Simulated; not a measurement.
How long does CCSD(T) take for C2H6BrNSi?

C2H6BrNSi (SMILES C=N[SiH](C)Br) has 11 atoms, and is taken here as neutral and with spin multiplicity 1. A run at the CCSD(T)/def2-TZVPP level (267 basis functions) finished in 71 s, on 4 threads of an Intel Xeon 6975P-C (Granite Rapids). Every run below took under five minutes.

Neighbour distances include: Si–Br 2.22 Å, Si–N 1.74 Å, Si–C 1.85 Å, C–N 1.26 Å. Single points, run with an electronic-structure code. Each run used 4 threads of an Intel Xeon 6975P-C (Granite Rapids).

Method     Basis                       Energy (hartree)  Correlation energy (hartree)  HOMO–LUMO gap (eV)  Wall time  Notes
LDA        def2-TZVPP (267 functions)  −2992.42092       –                             3.49                0.90 s
BLYP-D4    def2-TZVPP (267 functions)  −2998.32587       –                             3.71                1.3 s
B97M-V     def2-TZVPP (267 functions)  −2997.80159       –                             4.42                6.0 s
r²SCAN-D4  def2-TZVPP (267 functions)  −2998.22474       –                             –                   10 s
HSE06-D4   def2-TZVPP (267 functions)  −2997.75806       –                             5.37                2.8 s
LC-ωPBE    def2-TZVPP (267 functions)  −2997.80670       –                             11.33               1.8 s
PBE0-D4    def2-TZVPP (267 functions)  −2997.76831       –                             6.17                2.3 s
PBE-QIDH   def2-TZVPP (267 functions)  −2997.34824       –                             –                   4.1 s      17 frozen orbitals
MP2        def2-QZVPP (510 functions)  −2996.51465       −1.29289                      –                   18 s       17 frozen orbitals
RPA@PBE    def2-TZVPP (267 functions)  −2996.59914       −1.50362                      –                   3.4 s      17 frozen orbitals
CCSD(T)    def2-TZVPP (267 functions)  −2996.16629       −1.00928                      –                   71 s       17 frozen orbitals

At the same numerical settings on the same kind of machine, PBE-QIDH/def2-TZVPP took about 3.1 times as long as BLYP-D4/def2-TZVPP, RPA@PBE/def2-TZVPP about 2.6 times and CCSD(T)/def2-TZVPP about 54 times. No ratio to BLYP-D4/def2-TZVPP is drawn for r²SCAN-D4/def2-TZVPP or MP2/def2-QZVPP, since the runs differ in settings.

The CCSD(T)/def2-TZVPP run was launched with:
    dft run in.yaml --threads 4 --pin off --events-out ev --progress --plain --max-ram 10444MiB

Each time is the wall time of a single run on a shared host, where other jobs can slow it. The times of the program are those of a development build of December 2026. Unless noted, its times include a search for a lower state from other starts. Results belong to these settings; their convergence is not shown here.
